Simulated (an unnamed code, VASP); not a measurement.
# PBE and r²SCAN for PuS

The system is a periodic cell of composition PuS. A relaxation at fixed volume at the r²SCAN+U level (2 atoms, 8×8×6 k mesh) needed 3.2 min in the unnamed code, on 2 threads of an Arm Neoverse N1, building on an earlier run.

Starting cell: 2 atoms, edges of 3.959, 3.985 and 3.688 Å, angles of 90°, 90° and 119.8°, 25.25 Å³ per atom. Relaxation at fixed volume, run with the unnamed code. Further output: populations. Settings: plane waves to 500 eV with PAW; an 8×8×6 k mesh; spin-polarised; started from an earlier run. r²SCAN+U (U = 3 eV on Pu) took 3.2 min on 2 threads of an Arm Neoverse N1. Result: no gap, net moment 6.00 μB.

The cell is the same as at the start above. Single point with forces, stress, populations and fields on a grid, run with VASP 6.6.1. Settings: plane waves to 500 eV with PAW (Pu, S); a 6×6×6 k mesh; spin-polarised; PBE+U (U = 3 eV on Pu). Result: no gap, pressure −1.0 GPa, largest force 0.007 eV/Å, net moment 6.00 μB.

The r²SCAN+U run was launched with `dft run input.yaml --threads 2 --pin off --max-ram 3072MiB --backend cpu --events-out ev --progress --plain --runs-dir out`.

Each time is the wall time of a single run on a shared host, where other jobs can slow it. The times of the unnamed code are those of a development build of December 2026. With spin, its times can include a search for a lower state. Some runs may not have reached the lowest state. Results belong to these settings; their convergence is not shown here.
